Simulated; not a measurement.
# The cost of calculations on CH2AlO

CH2AlO has 5 atoms, and is taken here with a charge of −1 and with spin multiplicity 1. A run at the CCSD(T)/def2-TZVPPD level (159 basis functions) took 15 s, on 2 threads of an Arm Neoverse V1. Every run below took under a minute.

Neighbour distances: Al–O 1.63 Å, Al–C 1.82 Å, C–H 1.09 Å. Single points, computed with an electronic-structure code. Settings: def2-TZVPPD (159 functions). Each run used 2 threads of an Arm Neoverse V1.

| Method | Energy (hartree) | Correlation energy (hartree) | HOMO–LUMO gap (eV) | Wall time | Notes |
| --- | --- | --- | --- | --- | --- |
| PBE-D4 | −356.76484 | – | – | 1.3 s |  |
| r²SCAN-D4 | −356.93687 | – | – | 2.7 s |  |
| B3LYP-D4 | −357.05835 | – | – | 1.9 s |  |
| PBE0-D4 | −356.77754 | – | 3.38 | 1.6 s |  |
| ωB97M-V | −356.96882 | – | – | 5.5 s |  |
| CCSD(T) | −356.37541 | −0.54413 | – | 15 s | 7 frozen orbitals |

With matching settings and hardware, r²SCAN-D4 took about 2.1 times as long as PBE-D4, ωB97M-V about 4.2 times and CCSD(T) about 12 times.

The CCSD(T) run was launched with `dft run in.yaml --threads 2 --pin off --events-out ev --progress --plain --max-ram 4352MiB`.

Each time is the wall time of a single run on a host shared with other jobs, which makes it rough. The program was a development build of December 2026, and later builds may differ in speed. Unless noted, its times include a search for a lower state from other starts. Results belong to these settings; their convergence is not shown here.
